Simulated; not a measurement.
# Bi4Te at 7 levels of theory: results, times and hardware

Bi4Te has 5 atoms, and is taken here with a charge of −1 and with spin multiplicity 2. A run at the RPA@PBE/def2-TZVPD level (283 basis functions) finished in 42 s, on 4 threads of an Arm Neoverse V2, building on an earlier run.

Neighbour distances: Bi–Bi 2.91 to 3.07 Å, Bi–Te 2.92 to 3.04 Å. Single points, run with an electronic-structure code. Settings: def2-TZVPD (283 functions); unrestricted; no search from other starts; core potential; started from an earlier run. Each run used 4 threads of an Arm Neoverse V2.

| Method | Energy (hartree) | Correlation energy (hartree) | Wall time | Notes |
| --- | --- | --- | --- | --- |
| PBE-D4 | −1126.95986 | – | 15 s | also forces |
| r²SCAN-D4 | −1127.33248 | – | 32 s |  |
| B3LYP-D4 | −1127.22451 | – | 27 s |  |
| PBE0-D4 | −1126.85564 | – | 33 s |  |
| r²SCAN0-D4 | −1127.06956 | – | 62 s |  |
| MP2 | −1123.63450 | −2.19563 | 49 s | 20 frozen orbitals |
| RPA@PBE | −1124.05700 | −2.71811 | 42 s | 20 frozen orbitals |

No ratio to PBE-D4 is drawn for the higher levels, since the runs differ in settings. The highest filled level lies above zero in at least one run, where the extra charge is then held only by the finite basis. ⟨S²⟩ of the unrestricted determinant reaches 1.05, against 0.75 for a pure spin state.

The RPA@PBE run was launched with `dft run in.yaml --threads 4 --pin off --events-out ev --progress --plain --max-ram 4787MiB`.

Each time is the wall time of a single run on a shared host, where other jobs can slow it. The times of the program are those of a development build of December 2026. Results belong to these settings; their convergence is not shown here.
